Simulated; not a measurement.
# MgCdTe2 at 2 levels of theory: results, times and hardware

The system is a crystal of composition MgCdTe2. A run at the HSE06 level (16 atoms, 2×2×2 k mesh) took 9.7 min, on 8 threads of an Intel Xeon at 2.7 GHz. Every run below took under ten minutes.

Cell: 16 atoms, space group Cm, edges of 7.921, 7.901 and 9.154 Å, angles of 90°, 106.8° and 99.7°, 33.75 Å³ per atom. Single points with forces, stress and bands on a path, computed with an electronic-structure code. Settings: plane waves to 420 eV with PAW; no spin polarisation.
- PBEsol (4×4×4 mesh): 7.3 min on 4 threads of an Intel Xeon at 2.5 GHz (Skylake/Cascade Lake); gap 1.45 eV, pressure 0.0 GPa, largest force 0.000 eV/Å
- HSE06 (2×2×2 mesh): 9.7 min on 8 threads of an Intel Xeon at 2.7 GHz; gap 2.43 eV, pressure 1.0 GPa, largest force 0.142 eV/Å

No cost ratio is given, since the runs differ in hardware and settings.

The HSE06 run was launched with `dft run input.yaml --threads 8 --pin off --max-ram 20480MiB --backend cpu --events-out ev --progress --plain --runs-dir out`.

Times are wall-clock times, each measured once on a host shared with other jobs, which makes it rough. The times of the program are those of a development build of December 2026. Gaps are read on the k mesh, which can miss the band edges. Results belong to these settings; their convergence is not shown here.
